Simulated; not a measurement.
# SiHSeF3: results and run times by method

SiHSeF3 (SMILES F[Si](F)(F)[SeH]) has 6 atoms, and is taken here as neutral and with spin multiplicity 3, which need not be its ground state. A run at the PBE0/def2-TZVPD level (229 basis functions) took 22 s, on 2 threads of an Arm Neoverse V1. Every run below took under a minute.

Neighbour distances: Si–Se 2.23 Å, Si–F 1.60 Å, Se–H 1.47 Å. Single point, computed with an electronic-structure code. Settings: def2-TZVPD (229 functions); unrestricted. PBE0 took 22 s on 2 threads of an Arm Neoverse V1. Result: energy −2990.68064 hartree.

Another geometry was used too. Neighbour distances: Si–Se 2.21 Å, Si–F 1.58 Å, Se–H 1.44 Å. Single point, run with an electronic-structure code. Settings: def2-SVP (97 functions); unrestricted; no search from other starts. r²SCAN-D4 took 4.2 s on 2 threads of an Arm Neoverse V1. Result: energy −2990.40860 hartree.

The PBE0/def2-TZVPD run was launched with `dft run input.yaml --threads 2 --pin off --max-ram 5220MiB --events-out events.jsonl --progress --plain --runs-dir runs`.

Times are wall-clock times, each measured once on a shared host, where other jobs can slow it. The times of the program are those of a development build of December 2026. Unless noted, its times include a search for a lower state from other starts. Results belong to these settings; their convergence is not shown here.
